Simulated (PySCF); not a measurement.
# C3H7O: results and run times by method

C3H7O (SMILES C[C](C)O) has 11 atoms, and is taken here as neutral and with spin multiplicity 2. A run at the PBE0-D3(BJ)/def2-TZVP level (166 basis functions) finished in 9.2 s in PySCF, on 1 thread of an Arm Neoverse V1.

Neighbour distances: C–O 1.37 Å, C–C 1.48 to 1.49 Å, O–H 0.96 Å, C–H 1.10 to 1.11 Å. Single points, run with PySCF 2.14.0 (with in-house routines). Settings: def2-TZVP (166 functions); unrestricted; density fitting. Hardware for each run: 1 thread of an Arm Neoverse V1.

| Method | Energy (hartree) | Dipole (D) | Wall time |
| --- | --- | --- | --- |
| LDA | −192.11757 | 1.39 | 11 s |
| PBE-D3(BJ) | −193.53822 | 1.34 | 13 s |
| CAM-B3LYP-D3(BJ) | −193.68964 | 1.46 | 10 s |
| PBE0-D3(BJ) | −193.55756 | 1.42 | 9.2 s |

At the same numerical settings on the same kind of machine, PBE0-D3(BJ) took about 0.68 times as long as PBE-D3(BJ). A ratio under one can come from fewer iterations or a quieter host.

Each time is the wall time of a single run on a shared host, where other jobs can slow it. The results hold for the settings shown, and need not be converged.
